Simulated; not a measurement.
What HF and r²SCAN cost for CH4AlClSi

CH4AlClSi has 8 atoms, and is taken here as neutral and with spin multiplicity 1. A run at the r²SCAN-D4/def2-SVP level (88 basis functions) took 6.6 s, on 1 thread of an AMD EPYC (Zen 3). Every run below took under ten seconds.

Neighbour distances include: Al–Cl 2.06 Å, Al–Si 2.64 Å, Si–C 1.81 Å, Al–C 2.23 Å. Single points, computed with an electronic-structure code. Each one ran with 1 thread of an AMD EPYC (Zen 3).

Method     Basis                    Energy (hartree)  Wall time  Notes
r²SCAN-D4  def2-SVP (88 functions)  −1032.16653       6.6 s      no search from other starts
HF         STO-3G (36 functions)    −1018.91236       1.2 s

No cost ratio is given, since the runs differ in settings.

The r²SCAN-D4/def2-SVP run was launched with:
    dft run input.yaml --threads 1 --pin off --max-ram 2610MiB --events-out events.jsonl --progress --plain --runs-dir runs

Times are wall-clock times, each measured once on a shared host, where other jobs can slow it. The times of the program are those of a development build of December 2026. Unless noted, its times include a search for a lower state from other starts. Results belong to these settings; their convergence is not shown here.
